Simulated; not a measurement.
# C11H20N4 at 10 levels of theory: results, times and hardware

C11H20N4 (SMILES CCCC[N+]1(C)CCCC1.N#C[N-]C#N) has 35 atoms, and is taken here as neutral and with spin multiplicity 1. A run at the CCSD(T)/def2-SVP level (310 basis functions) needed 37 s, on one NVIDIA H100 GPU and 2 threads of an AMD EPYC 7R13 (Zen 3), building on an earlier run.

Neighbour distances: C–N 1.19 to 1.54 Å, C–C 1.52 to 1.54 Å, C–H 1.10 to 1.11 Å. No bond of normal length joins C9H20N and C2N3, which come within 2.18 Å. Single points, run with an electronic-structure code. Settings: no search from other starts. Each one ran with one NVIDIA H100 GPU and 2 threads of an AMD EPYC 7R13 (Zen 3).

| Method | Basis | Energy (hartree) | Correlation energy (hartree) | HOMO–LUMO gap (eV) | Dipole (D) | Wall time | Notes |
| --- | --- | --- | --- | --- | --- | --- | --- |
| LDA | def2-TZVP (585 functions) | −644.59918 | – | 3.85 | – | 4.6 s | density fitting; started from an earlier run |
| PBE-D4 | def2-TZVP (585 functions) | −649.58283 | – | 3.79 | 11.22 | 6.0 s | density fitting; started from an earlier run; also forces |
| B97M-V | def2-TZVP (585 functions) | −650.36368 | – | 4.05 | – | 6.0 s | density fitting; started from an earlier run |
| r²SCAN-D4 | def2-TZVP (585 functions) | −650.01578 | – | 4.58 | 11.37 | 7.5 s | density fitting; started from an earlier run; also forces |
| HF | STO-3G (95 functions) | −637.96510 | – | 14.75 | – | 2.6 s |  |
| CAM-B3LYP-D4 | def2-TZVP (585 functions) | −650.06857 | – | 7.83 | – | 4.3 s | density fitting; started from an earlier run |
| PBE0-D4 | def2-TZVP (585 functions) | −649.63571 | – | 5.77 | – | 4.9 s | density fitting; started from an earlier run |
| MP2 | def2-TZVP (585 functions) | −648.76205 | −2.62611 | – | – | 9.0 s | 15 frozen orbitals; started from an earlier run |
| RPA@PBE | def2-TZVP (585 functions) | −650.18453 | −4.20378 | – | – | 13 s | 15 frozen orbitals; started from an earlier run |
| CCSD(T) | def2-SVP (310 functions) | −647.82926 | −2.40708 | – | – | 37 s | 15 frozen orbitals; started from an earlier run |

No ratio to PBE-D4/def2-TZVP is drawn for the higher levels, because of different settings or a start from an earlier run.

The CCSD(T)/def2-SVP run was launched with `dft run in.yaml --threads 2 --pin off --events-out ev --progress --plain --max-ram 22528MiB --backend cuda --devices 0, --max-vram 18GiB`.

Each time is the wall time of a single run on a shared host, where other jobs can slow it. Other jobs may have used the GPU too. The times of the program are those of a development build of December 2026. The results hold for the settings shown, and need not be converged.
